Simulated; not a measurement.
# Timings for Zn24NO23: PBE and r²SCAN

The system is a supercell of composition Zn24NO23 with a charge of −1 per cell. A run at the r²SCAN level (48 atoms, 3×2×2 k mesh) finished in 2.5 min, on 4 threads of an Arm Neoverse V1. Every run below took under five minutes.

Starting cell: 48 atoms, edges of 8.428 Å, angles of 84.7°, 12.33 Å³ per atom. Relaxation of the atoms, computed with an electronic-structure code. Further output: fields on a grid. Settings: plane waves to 420 eV with PAW; a 2×2×2 shifted k mesh; no spin polarisation. PBE took 19 s on 8 threads of an Intel Xeon 6975P-C (Granite Rapids). Result: gap 1.62 eV.

Another structure of this composition: 48 atoms, edges of 6.499, 9.748 and 10.411 Å, angles of 90°, 90° and 120°, 11.90 Å³ per atom. Single point with forces, stress, populations and field gradients, run with an electronic-structure code. Settings: plane waves to 500 eV with PAW; a 3×2×2 k mesh; no spin polarisation. r²SCAN took 2.5 min on 4 threads of an Arm Neoverse V1. Result: gap 0.49 eV, largest force 0.044 eV/Å.

The r²SCAN run was launched with `dft run input.yaml --threads 4 --pin off --max-ram 8192MiB --backend cpu --events-out ev --progress --plain --runs-dir out`.

Each time is the wall time of a single run on a host shared with other jobs, which makes it rough. The times of the program are those of a development build of December 2026. Gaps lie between the cell's highest filled and lowest empty level on the k mesh. The results hold for the settings shown, and need not be converged.
